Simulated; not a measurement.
CH4AlBSi: results and run times by method

CH4AlBSi has 8 atoms, and is taken here as neutral and with spin multiplicity 1. A run at the r²SCAN-D4/def2-SVP level (84 basis functions) took 1.4 s, on 2 threads of an Arm Neoverse V1.

Neighbour distances include: Al–Si 2.51 Å, Si–C 1.88 Å, Al–B 2.06 Å, B–C 1.41 Å. Single points, run with an electronic-structure code. Each one ran with 2 threads of an Arm Neoverse V1.

Method     Basis                    Energy (hartree)  Wall time  Notes
r²SCAN-D4  def2-SVP (84 functions)  −596.84331        1.4 s      no search from other starts
HF         STO-3G (32 functions)    −588.55609        0.12 s

No ratio is drawn from the two times, since the runs differ in settings.

The r²SCAN-D4/def2-SVP run was launched with:
    dft run input.yaml --threads 2 --pin off --max-ram 4350MiB --events-out events.jsonl --progress --plain --runs-dir runs

Each time is the wall time of a single run on a shared host, where other jobs can slow it. The times of the program are those of a development build of December 2026. Unless noted, its times include a search for a lower state from other starts. The results hold for the settings shown, and need not be converged.
